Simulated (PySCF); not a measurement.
# How long does B3LYP take for C2H7AlN2?

C2H7AlN2 (SMILES C1C[NH][AlH][NH]1) has 12 atoms, and is taken here as neutral and with spin multiplicity 1. An NMR calculation at the B3LYP/pcSseg-2 level (285 basis functions) took 36 s in PySCF, on 1 thread of an Arm Neoverse V1. Every run below took under a minute.

Neighbour distances include: Al–N 1.78 Å, C–N 1.46 Å, C–C 1.54 Å, Al–H 1.58 Å. NMR calculations, run with PySCF 2.14.0 (with in-house routines). Settings: pcSseg-2 (285 functions); density fitting. Each one ran with 1 thread of an Arm Neoverse V1.

| Method | Mean C shielding (ppm) | Mean H shielding (ppm) | HOMO–LUMO gap (eV) | Wall time |
| --- | --- | --- | --- | --- |
| B97-D | 127.7 | 28.43 | 3.99 | 50 s |
| PBE | 128.0 | 28.13 | 3.91 | 50 s |
| B3LYP | 128.8 | 28.52 | 5.47 | 36 s |
| PBE0 | 135.3 | 28.42 | 5.88 | 35 s |
| WP04 | 121.3 | 29.12 | 5.53 | 37 s |

On like hardware and at like settings, PBE0 took about 0.70 times as long as PBE. A ratio under one can come from fewer iterations or a quieter host.

Times are wall-clock times, each measured once on a shared host, where other jobs can slow it. The results hold for the settings shown, and need not be converged.
